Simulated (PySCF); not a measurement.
# The cost of calculations on C6H9Cl

C6H9Cl (SMILES CC1CC=C(Cl)C1) has 16 atoms, and is taken here as neutral and with spin multiplicity 1. An NMR calculation at the PBE0/pcSseg-1 level (171 basis functions) finished in 24 s in PySCF, on 1 thread of an Arm Neoverse V2.

Neighbour distances: C–Cl 1.72 Å, C–C 1.32 to 1.54 Å, C–H 1.07 to 1.09 Å. NMR calculations, computed with PySCF 2.14.0 (with in-house routines). Settings: density fitting. Each run used 1 thread of an Arm Neoverse V2.
- revPBE (ANO-RCC-VDZP, 147 functions): 81 s; mean C shielding 118.0 ppm, mean H shielding 29.47 ppm, HOMO–LUMO gap 5.11 eV
- PBE0 (pcSseg-1, 171 functions; also field gradients and fields on a grid): 24 s; mean C shielding 115.7 ppm, mean H shielding 29.43 ppm, HOMO–LUMO gap 7.23 eV

No cost ratio is given, since the runs differ in settings.

Each time is the wall time of a single run on a host shared with other jobs, which makes it rough. Results belong to these settings; their convergence is not shown here.
